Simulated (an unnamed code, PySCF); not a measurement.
# The cost of calculations on C2H7ClSi2

C2H7ClSi2 (SMILES [SiH3]C=C([SiH3])Cl) has 12 atoms, and is taken here as neutral and with spin multiplicity 1. A run at the CCSD(T)/def2-TZVPP level (286 basis functions) took 3.8 min in the unnamed code, on 4 threads of an Arm Neoverse V1.

Neighbour distances include: C–Cl 1.75 Å, Si–C 1.87 Å, C–C 1.33 Å, Si–H 1.48 to 1.49 Å. Single points, run with the unnamed code. Hardware for each run: 4 threads of an Arm Neoverse V1.

| Method | Basis | Energy (hartree) | Correlation energy (hartree) | HOMO–LUMO gap (eV) | Dipole (D) | Wall time | Notes |
| --- | --- | --- | --- | --- | --- | --- | --- |
| PBE-D4 | def2-TZVPP (286 functions) | −1119.04243 | – | 4.29 | 0.68 | 3.7 s | also forces |
| r²SCAN-D4 | def2-TZVPP (286 functions) | −1119.50442 | – | 4.66 | 0.79 | 8.1 s | also forces |
| B3LYP-D4 | def2-TZVPP (286 functions) | −1119.72011 | – | 5.91 | 0.82 | 9.5 s | also forces |
| PBE0-D4 | def2-TZVPP (286 functions) | −1119.14756 | – | 6.32 | – | 6.5 s |  |
| ωB97X-V | def2-TZVPP (286 functions) | −1119.45450 | – | 10.73 | – | 11 s |  |
| B2PLYP | def2-TZVPP (286 functions) | −1119.18758 | – | – | – | 8.0 s | 17 frozen orbitals |
| MP2 | def2-QZVPP (534 functions) | −1118.06599 | −0.82322 | – | – | 34 s | 17 frozen orbitals |
| CCSD(T) | def2-TZVPP (286 functions) | −1118.07734 | −0.86882 | – | – | 3.8 min | 17 frozen orbitals |

With matching settings and hardware, r²SCAN-D4/def2-TZVPP took about 2.2 times as long as PBE-D4/def2-TZVPP, and B3LYP-D4/def2-TZVPP about 2.6 times. No ratio to PBE-D4/def2-TZVPP is drawn for the other higher levels, since the runs differ in settings.

Another geometry was used too. Neighbour distances include: C–Cl 1.75 Å, Si–C 1.88 to 1.89 Å, C–C 1.34 Å, Si–H 1.49 Å. NMR calculations, run with PySCF 2.14.0 (with in-house routines). Settings: pcSseg-2 (299 functions); density fitting. Each one ran with 1 thread of an Arm Neoverse V2.

| Method | Mean C shielding (ppm) | Mean H shielding (ppm) | HOMO–LUMO gap (eV) |
| --- | --- | --- | --- |
| PBE | 24.4 | 26.43 | 4.24 |
| B3LYP | 21.4 | 26.78 | 5.84 |

The CCSD(T)/def2-TZVPP run was launched with `dft run in.yaml --threads 4 --pin off --events-out ev --progress --plain --max-ram 10444MiB`.

Times are wall-clock times, each measured once on a host shared with other jobs, which makes it rough. The times of the unnamed code are those of a development build of December 2026. Unless noted, its times include a search for a lower state from other starts. The results hold for the settings shown, and need not be converged.
